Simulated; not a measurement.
# C4H4BBr at 2 levels of theory: results, times and hardware

C4H4BBr (SMILES BrB1C=CC=C1) has 10 atoms, and is taken here as neutral and with spin multiplicity 3, which need not be its ground state. A run at the CCSD(T)/def2-SVP level (122 basis functions) needed 1.9 min, on 2 threads of an Arm Neoverse V1. Every run below took under five minutes.

Neighbour distances: B–Br 1.93 Å, C–C 1.39 to 1.44 Å, B–C 1.54 Å, C–H 1.09 Å. Single points, run with an electronic-structure code. Settings: unrestricted. Hardware for each run: 2 threads of an Arm Neoverse V1.
- MP2 (def2-TZVPP, 259 functions; 14 frozen orbitals): 32 s; energy −2751.89929 hartree, correlation energy −0.95798 hartree
- CCSD(T) (def2-SVP, 122 functions; 14 frozen orbitals): 1.9 min; energy −2751.29974 hartree, correlation energy −0.86607 hartree

No cost ratio is given, since the runs differ in settings.

The CCSD(T)/def2-SVP run was launched with `dft run input.yaml --threads 2 --pin off --max-ram 5220MiB --events-out events.jsonl --progress --plain --runs-dir runs`.

Times are wall-clock times, each measured once on a shared host, where other jobs can slow it. The program was a development build of December 2026, and later builds may differ in speed. Unless noted, its times include a search for a lower state from other starts. The results hold for the settings shown, and need not be converged.
